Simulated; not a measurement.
# AlBiO4 at 2 levels of theory: results, times and hardware

The system is a crystal of composition AlBiO4. A run at the r²SCAN level (6 atoms, 12×12×12 k mesh) took 70 s, on 1 thread of an Intel Xeon Platinum 8375C (Ice Lake). Every run below took under five minutes.

Starting cell: 6 atoms, space group I-4m2, edges of 5.710 Å, angles of 138.5°, 138.5° and 60.2°, 13.50 Å³ per atom. Relaxation of cell and atoms, computed with an electronic-structure code. Settings: plane waves to 420 eV with PAW; a 4×4×4 k mesh; no spin polarisation. PBE took 20 s on 1 thread of an Intel Xeon Platinum 8375C (Ice Lake). Result: relaxed volume 13.30 Å³/atom, gap 0.40 eV.

Another cell: 6 atoms, space group I-4m2, edges of 5.653 Å, angles of 138°, 138° and 60.8°, 13.31 Å³ per atom. Single point with forces and stress, computed with an electronic-structure code. Settings: plane waves to 500 eV with PAW; a 12×12×12 k mesh; no spin polarisation. r²SCAN took 70 s on 1 thread of an Intel Xeon Platinum 8375C (Ice Lake). Result: gap 0.78 eV, pressure −5.9 GPa, largest force 0.304 eV/Å.

The r²SCAN run was launched with `dft run input.yaml --threads 1 --pin off --max-ram 2560MiB --backend cpu --events-out ev --progress --plain --runs-dir out`.

Each time is the wall time of a single run on a host shared with other jobs, which makes it rough. The program was a development build of December 2026, and later builds may differ in speed. Gaps are read on the k mesh, which can miss the band edges. The results hold for the settings shown, and need not be converged.
